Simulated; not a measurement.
# What HF and r²SCAN cost for BSiH4Cl

BSiH4Cl has 7 atoms, and is taken here as neutral and with spin multiplicity 1. A run at the r²SCAN-D4/def2-SVP level (70 basis functions) finished in 1.8 s, on 1 thread of an Arm Neoverse V1. Every run below took under ten seconds.

Neighbour distances: Si–Cl 2.11 Å, B–Cl 1.98 Å, Si–H 1.48 Å, B–H 1.18 to 1.19 Å. Single points, computed with an electronic-structure code. Each one ran with 1 thread of an Arm Neoverse V1.
- r²SCAN-D4 (def2-SVP, 70 functions; no search from other starts): 1.8 s; energy −776.53886 hartree
- HF (STO-3G, 27 functions): 0.14 s; energy −766.83468 hartree

No cost ratio is given, since the runs differ in settings.

The r²SCAN-D4/def2-SVP run was launched with `dft run input.yaml --threads 1 --pin off --max-ram 2610MiB --events-out events.jsonl --progress --plain --runs-dir runs`.

Times are wall-clock times, each measured once on a shared host, where other jobs can slow it. The program was a development build of December 2026, and later builds may differ in speed. Unless noted, its times include a search for a lower state from other starts. Results belong to these settings; their convergence is not shown here.
